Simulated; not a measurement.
# MgIn31O48: results and run times by method

The system is a supercell of composition MgIn31O48 with a charge of −1 per cell. A run at the HSE06 level (80 atoms, 1×1×1 k mesh) took 19 s, on one NVIDIA H100 GPU and 4 threads of an AMD EPYC 7R13 (Zen 3), building on an earlier run.

Cell: 80 atoms, edges of 10.289 Å, angles of 90°, 13.61 Å³ per atom. Single points with forces, run with an electronic-structure code. Settings: a 1×1×1 k mesh; no spin polarisation. Each run used one NVIDIA H100 GPU and 4 threads of an AMD EPYC 7R13 (Zen 3).

| Method | Basis | Gap (eV) | Largest force (eV/Å) | Wall time | Notes |
| --- | --- | --- | --- | --- | --- |
| PBE | PAW (an earlier set), 420 eV | 0.94 | 0.008 | 4.8 s | started from an earlier run |
| r²SCAN | PAW (an earlier set), 500 eV | 1.43 | 0.231 | 9.7 s |  |
| HSE06 | PAW (an earlier set), 420 eV | 2.37 | 0.379 | 19 s | started from an earlier run; also populations and analysis of states |

No ratio to PBE is drawn for r²SCAN or HSE06, since the runs differ in settings. The gap is 1.43 eV wider with HSE06 than with PBE.

Another structure of this composition, at the start: 80 atoms, edges of 10.161 Å, angles of 90°, 13.12 Å³ per atom. Relaxation of the atoms, run with an electronic-structure code. Further output: populations and analysis of states. Settings: plane waves to 420 eV with PAW; a 1×1×1 shifted k mesh; no spin polarisation; symmetry off. HSE06 took 34 s on one NVIDIA GB200 GPU and 8 threads of an Arm Neoverse V2. Result: gap 3.59 eV.

The HSE06 (relaxation) run was launched with `dft run in.yaml --threads 8 --pin off --max-ram 118750MiB --runs-dir r --events-out ev --progress --plain --backend cuda --devices 0, --max-vram 170GiB`.

Times are wall-clock times, each measured once on a host shared with other jobs, which makes it rough. Other jobs may have used the GPU too. The program was a development build of December 2026, and later builds may differ in speed. Gaps lie between the cell's highest filled and lowest empty level on the k mesh. Results belong to these settings; their convergence is not shown here.
